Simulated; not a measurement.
# Timings for CaSi7O15: PBE, HSE06 and more

The system is a supercell of composition CaSi7O15. A run at the HSE06 level (23 atoms, 1×1×1 shifted k mesh) finished in 10 s, on 8 threads of an Arm Neoverse V2, building on an earlier run. Every run below took under a minute.

Cell: 23 atoms, edges of 8.726, 8.726 and 7.186 Å, angles of 65.7°, 65.7° and 48.6°, 15.93 Å³ per atom. Single points with forces, computed with an electronic-structure code. Settings: a 1×1×1 shifted k mesh; no spin polarisation. Each one ran with 8 threads of an Arm Neoverse V2.
- PBE (plane waves to 550 eV with PAW (an earlier set)): 2.7 s; gap 4.53 eV, largest force 0.016 eV/Å
- r²SCAN (plane waves to 500 eV with PAW (an earlier set)): 3.6 s; gap 5.14 eV, largest force 0.655 eV/Å
- HSE06 (plane waves to 420 eV with PAW (an earlier set); started from an earlier run; also populations and analysis of states): 10 s; gap 6.18 eV, largest force 0.791 eV/Å

No ratio to PBE is drawn for r²SCAN or HSE06, since the runs differ in settings.

The HSE06 run was launched with `dft run input.yaml --threads 8 --pin off --max-ram 19783MiB --backend cpu --events-out ev --progress --plain --runs-dir out`.

Each time is the wall time of a single run on a shared host, where other jobs can slow it. The times of the program are those of a development build of December 2026. Gaps lie between the cell's highest filled and lowest empty level on the k mesh. The 1×1×1 mesh is coarse, and a denser one would cost more. The results hold for the settings shown, and need not be converged.
